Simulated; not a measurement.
# BH2SeSF at 2 levels of theory: results, times and hardware

BH2SeSF (SMILES FB(S)[SeH]) has 6 atoms, and is taken here as neutral and with spin multiplicity 3, which need not be its ground state. A run at the PBE0/def2-TZVPD level (198 basis functions) finished in 64 s, on 2 threads of an Intel Xeon at 2.5 GHz (Skylake/Cascade Lake). Every run below took under five minutes.

Neighbour distances include: B–Se 1.96 Å, B–S 1.81 Å, B–F 1.33 Å, Se–H 1.47 Å. Single point, run with an electronic-structure code. Settings: def2-TZVPD (198 functions); unrestricted. PBE0 took 64 s on 2 threads of an Intel Xeon at 2.5 GHz (Skylake/Cascade Lake). Result: energy −2925.08707 hartree.

Another geometry was used too. Neighbour distances include: B–Se 1.92 Å, B–S 1.80 Å, B–F 1.32 Å, Se–H 1.44 Å. Single point, run with an electronic-structure code. Settings: def2-SVP (88 functions); unrestricted; no search from other starts. r²SCAN-D4 took 6.0 s on 2 threads of an Intel Xeon at 2.5 GHz (Skylake/Cascade Lake). Result: energy −2924.96010 hartree.

The PBE0/def2-TZVPD run was launched with `dft run input.yaml --threads 2 --pin off --max-ram 4350MiB --events-out events.jsonl --progress --plain --runs-dir runs`.

Times are wall-clock times, each measured once on a shared host, where other jobs can slow it. The program was a development build of December 2026, and later builds may differ in speed. Unless noted, its times include a search for a lower state from other starts. The results hold for the settings shown, and need not be converged.
